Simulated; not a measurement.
# Timings for C3H5O: ωB97M-V and PBE0-DH

C3H5O (SMILES [CH2]C1CO1) has 9 atoms, and is taken here as neutral and with spin multiplicity 4, which need not be its ground state. A run at the PBE0-DH/def2-TZVPD level (196 basis functions) needed 15 s, on 4 threads of an AMD EPYC 9R45 (Zen 5). Every run below took under a minute.

Neighbour distances: C–O 1.40 to 1.44 Å, C–C 1.44 to 1.48 Å, C–H 1.08 to 1.09 Å. Single points, run with an electronic-structure code. Settings: unrestricted. Each run used 4 threads of an AMD EPYC 9R45 (Zen 5).

| Method | Basis | Energy (hartree) | Wall time | Notes |
| --- | --- | --- | --- | --- |
| ωB97M-V | aug-cc-pVDZ (137 functions) | −192.10447 | 11 s |  |
| PBE0-DH | def2-TZVPD (196 functions) | −192.01959 | 15 s | 4 frozen orbitals; also forces |

No ratio is drawn from the two times, since the runs differ in settings.

The PBE0-DH/def2-TZVPD run was launched with `dft run in.yaml --threads 4 --pin off --events-out ev --progress --plain --max-ram 10444MiB`.

Times are wall-clock times, each measured once on a host shared with other jobs, which makes it rough. The program was a development build of December 2026, and later builds may differ in speed. Unless noted, its times include a search for a lower state from other starts. The results hold for the settings shown, and need not be converged.
